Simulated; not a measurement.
# CoH10O5I: results and run times by method

CoH10O5I has 17 atoms, and is taken here with a charge of +2 and with spin multiplicity 5, which need not be its ground state. A run at the RPA@PBE/def2-TZVP level (310 basis functions) took 12 s, on one NVIDIA H100 GPU and 2 threads of an AMD EPYC 7R13 (Zen 3), building on an earlier run. Every run below took under a minute.

Neighbour distances: Co–I 2.47 Å, Co–O 2.07 to 2.13 Å, O–H 0.97 Å. Single points, computed with an electronic-structure code. Settings: unrestricted; no search from other starts.

| Method | Basis | Energy (hartree) | Correlation energy (hartree) | Wall time | Hardware | Notes |
| --- | --- | --- | --- | --- | --- | --- |
| LDA | def2-TZVP (310 functions) | −2056.59467 | – | 9.5 s | 1 × NVIDIA H100 + 2 threads, AMD EPYC 7R13 (Zen 3) | core potential; started from an earlier run |
| PBE-D4 | def2-TZVP (310 functions) | −2061.66927 | – | 9.5 s | 1 × NVIDIA H100 + 2 threads, AMD EPYC 7R13 (Zen 3) | core potential; started from an earlier run |
| r²SCAN-D4 | def2-TZVP (310 functions) | −2062.24197 | – | 12 s | 1 × NVIDIA H100 + 2 threads, AMD EPYC 7R13 (Zen 3) | core potential; started from an earlier run |
| HF | STO-3G (80 functions) | −8592.02582 | – | 8.5 s | 2 threads, AMD EPYC 7R13 (Zen 3) |  |
| BHLYP-D4 | def2-TZVP (310 functions) | −2062.04900 | – | 22 s | 1 × NVIDIA H100 + 2 threads, AMD EPYC 7R13 (Zen 3) | core potential; started from an earlier run |
| CAM-B3LYP-D4 | def2-TZVP (310 functions) | −2062.28172 | – | 22 s | 1 × NVIDIA H100 + 2 threads, AMD EPYC 7R13 (Zen 3) | core potential; started from an earlier run |
| PBE0-D4 | def2-TZVP (310 functions) | −2061.69233 | – | 12 s | 1 × NVIDIA H100 + 2 threads, AMD EPYC 7R13 (Zen 3) | core potential; started from an earlier run |
| MP2 | def2-TZVP (310 functions) | −2060.15906 | −2.20198 | 8.5 s | 1 × NVIDIA H100 + 2 threads, AMD EPYC 7R13 (Zen 3) | 14 frozen orbitals; core potential; started from an earlier run |
| RPA@PBE | def2-TZVP (310 functions) | −2061.04461 | −3.35978 | 12 s | 1 × NVIDIA H100 + 2 threads, AMD EPYC 7R13 (Zen 3) | 14 frozen orbitals; core potential; started from an earlier run |

No ratio to PBE-D4/def2-TZVP is drawn for the higher levels, because of a start from an earlier run.

The RPA@PBE/def2-TZVP run was launched with `dft run in.yaml --threads 2 --pin off --events-out ev --progress --plain --max-ram 32768MiB --backend cuda --devices 0, --max-vram 18GiB`.

Each time is the wall time of a single run on a shared host, where other jobs can slow it. Other jobs may have used the GPU too. The program was a development build of December 2026, and later builds may differ in speed. Results belong to these settings; their convergence is not shown here.
